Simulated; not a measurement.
# How long does CCSD(T) take for CH2AlBSb?

CH2AlBSb has 6 atoms, and is taken here as neutral and with spin multiplicity 2. A run at the CCSD(T)/def2-SVP level (82 basis functions) needed 63 s, on 1 thread of an AMD EPYC (Zen 3). Every run below took under five minutes.

Neighbour distances include: Al–Sb 2.62 Å, C–Sb 2.65 Å, B–Sb 2.29 Å, Al–C 1.99 Å. Single points, run with an electronic-structure code. Settings: unrestricted; core potential. Each one ran with 1 thread of an AMD EPYC (Zen 3).
- MP2 (def2-TZVPP, 182 functions; 11 frozen orbitals): 1.8 min; energy −545.50832 hartree, correlation energy −0.64429 hartree
- CCSD(T) (def2-SVP, 82 functions; 11 frozen orbitals): 63 s; energy −545.12435 hartree, correlation energy −0.42151 hartree

No cost ratio is given, since the runs differ in settings. ⟨S²⟩ of the unrestricted determinant reaches 1.07, against 0.75 for a pure spin state.

Another geometry was used too. Neighbour distances include: Al–Sb 2.67 Å, C–Sb 2.46 Å, B–Sb 2.20 Å, Al–C 2.00 Å. Single point, run with an electronic-structure code. Settings: def2-SVP (82 functions); unrestricted; no search from other starts; core potential. r²SCAN-D4 took 12 s on 1 thread of an AMD EPYC (Zen 3). Result: energy −546.67888 hartree.

The CCSD(T)/def2-SVP run was launched with `dft run input.yaml --threads 1 --pin off --max-ram 2610MiB --events-out events.jsonl --progress --plain --runs-dir runs`.

Times are wall-clock times, each measured once on a host shared with other jobs, which makes it rough. The program was a development build of December 2026, and later builds may differ in speed. Unless noted, its times include a search for a lower state from other starts. The results hold for the settings shown, and need not be converged.
